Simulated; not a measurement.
C2H6FMoNO: results and run times by method

C2H6FMoNO has 12 atoms, and is taken here as neutral and with spin multiplicity 1. A run at the r²SCAN-D4/def2-SVP level (131 basis functions) finished in 3.6 s, on 2 threads of an Arm Neoverse V1.

Neighbour distances include: Mo–F 1.88 Å, Mo–O 1.65 Å, Mo–C 1.86 to 2.16 Å, C–N 1.48 Å. Single points, computed with an electronic-structure code. Each one ran with 2 threads of an Arm Neoverse V1.

Method     Basis                     Energy (hartree)  HOMO–LUMO gap (eV)  Wall time  Notes
r²SCAN-D4  def2-SVP (131 functions)  −377.48598        2.87                3.6 s      no search from other starts; core potential
HF         STO-3G (58 functions)     −4239.77571       –                   0.75 s

No cost ratio is given, since the runs differ in settings.

The r²SCAN-D4/def2-SVP run was launched with:
    dft run input.yaml --threads 2 --pin off --max-ram 6090MiB --events-out events.jsonl --progress --plain --runs-dir runs

Each time is the wall time of a single run on a host shared with other jobs, which makes it rough. The program was a development build of December 2026, and later builds may differ in speed. Unless noted, its times include a search for a lower state from other starts. Results belong to these settings; their convergence is not shown here.
